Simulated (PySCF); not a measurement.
# CH4B3NO3: results and run times by method

CH4B3NO3 (SMILES [H]N=CB1OBOBO1) has 12 atoms, and is taken here as neutral and with spin multiplicity 1. An NMR calculation at the PBE0/pcSseg-1 level (156 basis functions) needed 21 s in PySCF, on 1 thread of an Arm Neoverse N1. Every run below took under five minutes.

Neighbour distances include: C–N 1.28 Å, B–O 1.37 to 1.38 Å, B–C 1.57 Å, N–H 1.03 Å. NMR calculations, computed with PySCF 2.14.0 (with in-house routines). Settings: density fitting. Hardware for each run: 1 thread of an Arm Neoverse N1.

| Method | Basis | Mean C shielding (ppm) | Mean H shielding (ppm) | HOMO–LUMO gap (eV) | Wall time | Notes |
| --- | --- | --- | --- | --- | --- | --- |
| PBE0 | pcSseg-1 (156 functions) | −5.3 | 23.45 | 5.95 | 21 s | continuum solvent, chloroform |
| ωB97X-D | pcSseg-2 (344 functions) | −9.5 | 23.64 | 9.68 | 1.9 min |  |

No ratio is drawn from the two times, since the runs differ in settings.

Each time is the wall time of a single run on a shared host, where other jobs can slow it. Results belong to these settings; their convergence is not shown here.
